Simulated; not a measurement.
# Timings for MoSi3: PBE, PBE-QIDH and more

MoSi3 has 4 atoms, and is taken here with a charge of +1 and with spin multiplicity 2. A run at the PBE-QIDH/def2-TZVP level (151 basis functions) took 13 s, on 4 threads of an Arm Neoverse V2, building on an earlier run. Every run below took under a minute.

Neighbour distances: Mo–Si 2.33 Å, Si–Si 2.27 to 2.37 Å. Single points, computed with an electronic-structure code. Settings: def2-TZVP (151 functions); unrestricted; no search from other starts; core potential; started from an earlier run. Each one ran with 4 threads of an Arm Neoverse V2.
- BLYP-D4: 8.0 s; energy −936.34674 hartree
- PBE-D4 (also forces): 8.0 s; energy −935.94889 hartree
- r²SCAN-D4: 21 s; energy −936.29399 hartree
- PBE0-D4: 12 s; energy −935.96445 hartree
- PBE-QIDH (15 frozen orbitals): 13 s; energy −935.57917 hartree

No ratio to PBE-D4 is drawn for r²SCAN-D4, PBE0-D4 or PBE-QIDH, since the runs differ in settings. ⟨S²⟩ of the unrestricted determinant reaches 2.39, against 0.75 for a pure spin state.

The PBE-QIDH run was launched with `dft run in.yaml --threads 4 --pin off --events-out ev --progress --plain --max-ram 3916MiB`.

Times are wall-clock times, each measured once on a shared host, where other jobs can slow it. The times of the program are those of a development build of December 2026. The results hold for the settings shown, and need not be converged.
